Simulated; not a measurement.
CH5MoNO3: results and run times by method

CH5MoNO3 (SMILES C[N]=[Mo](=[O])([OH])[OH]) has 11 atoms, and is taken here as neutral and with spin multiplicity 1. A run at the CCSD(T)/def2-TZVPP level (281 basis functions) needed 13 min, on 4 threads of an Arm Neoverse V2.

Neighbour distances include: Mo–O 1.68 to 1.89 Å, Mo–N 1.72 Å, C–N 1.42 Å, O–H 0.96 Å. Single points, computed with an electronic-structure code. Settings: core potential. Each one ran with 4 threads of an Arm Neoverse V2.

Method     Basis                       Energy (hartree)  Correlation energy (hartree)  HOMO–LUMO gap (eV)  Dipole (D)  Wall time  Notes
LDA        def2-TZVPP (281 functions)  −387.53370        –                             4.18                –           1.8 s
BLYP-D4    def2-TZVPP (281 functions)  −390.00717        –                             4.19                –           3.0 s
B97M-V     def2-TZVPP (281 functions)  −389.97714        –                             4.66                –           15 s
r²SCAN-D4  def2-TZVPP (281 functions)  −389.93966        –                             4.54                4.25        7.5 s      also forces
HSE06-D4   def2-TZVPP (281 functions)  −389.66629        –                             5.56                –           4.7 s
PBE0-D4    def2-TZVPP (281 functions)  −389.68177        –                             6.34                –           4.1 s
ωB97X-V    def2-TZVPP (281 functions)  −389.87857        –                             10.82               –           12 s
B2PLYP     def2-TZVPP (281 functions)  −389.75341        –                             –                   –           10 s       5 frozen orbitals
MP2        def2-QZVPP (516 functions)  −389.42946        −1.86018                      –                   –           34 s       5 frozen orbitals
RPA@PBE    def2-TZVPP (281 functions)  −389.93690        −2.48553                      –                   –           10 s       5 frozen orbitals
CCSD(T)    def2-TZVPP (281 functions)  −389.29920        −1.75004                      –                   –           13 min     5 frozen orbitals

With matching settings and hardware, B2PLYP/def2-TZVPP took about 5.7 times as long as LDA/def2-TZVPP, RPA@PBE/def2-TZVPP about 5.7 times and CCSD(T)/def2-TZVPP about 450 times. No ratio to LDA/def2-TZVPP is drawn for r²SCAN-D4/def2-TZVPP or MP2/def2-QZVPP, since the runs differ in settings.

The CCSD(T)/def2-TZVPP run was launched with:
    dft run in.yaml --threads 4 --pin off --events-out ev --progress --plain --max-ram 11315MiB

Each time is the wall time of a single run on a host shared with other jobs, which makes it rough. The times of the program are those of a development build of December 2026. Unless noted, its times include a search for a lower state from other starts. The results hold for the settings shown, and need not be converged.
